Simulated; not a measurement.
# TiGa12O18: results and run times by method

The system is a supercell of composition TiGa12O18 with a charge of +1 per cell. A run at the r²SCAN level (31 atoms, 1×1×1 shifted k mesh) needed 9.5 s, on one NVIDIA H100 GPU and 2 threads of an AMD EPYC 7R13 (Zen 3). Every run below took under ten seconds.

Cell: 31 atoms, edges of 9.250, 5.877 and 6.416 Å, angles of 103.3°, 103.9° and 90°, 10.61 Å³ per atom. Single points with forces, run with an electronic-structure code. Settings: a 1×1×1 shifted k mesh; spin-polarised; total moment held. Each run used one NVIDIA H100 GPU and 2 threads of an AMD EPYC 7R13 (Zen 3).

| Method | Basis | Gap (eV) | Largest force (eV/Å) | Net moment (μB) | Wall time |
| --- | --- | --- | --- | --- | --- |
| LDA | PAW (an earlier set), 420 eV | 0.32 | – | 1.00 | 8.2 s |
| PBE | PAW (an earlier set), 550 eV | 0.55 | 0.012 | 1.00 | 4.2 s |
| r²SCAN | PAW (an earlier set), 500 eV | 0.90 | 0.544 | 1.00 | 9.5 s |

No ratio to PBE is drawn for r²SCAN, since the runs differ in settings.

Times are wall-clock times, each measured once on a host shared with other jobs, which makes it rough. Other jobs may have used the GPU too. The times of the program are those of a development build of December 2026. With spin, its times can include a search for a lower state. Gaps lie between the cell's highest filled and lowest empty level on the k mesh. The 1×1×1 mesh is coarse, and a denser one would cost more. Some runs may not have reached the lowest state. The results hold for the settings shown, and need not be converged.
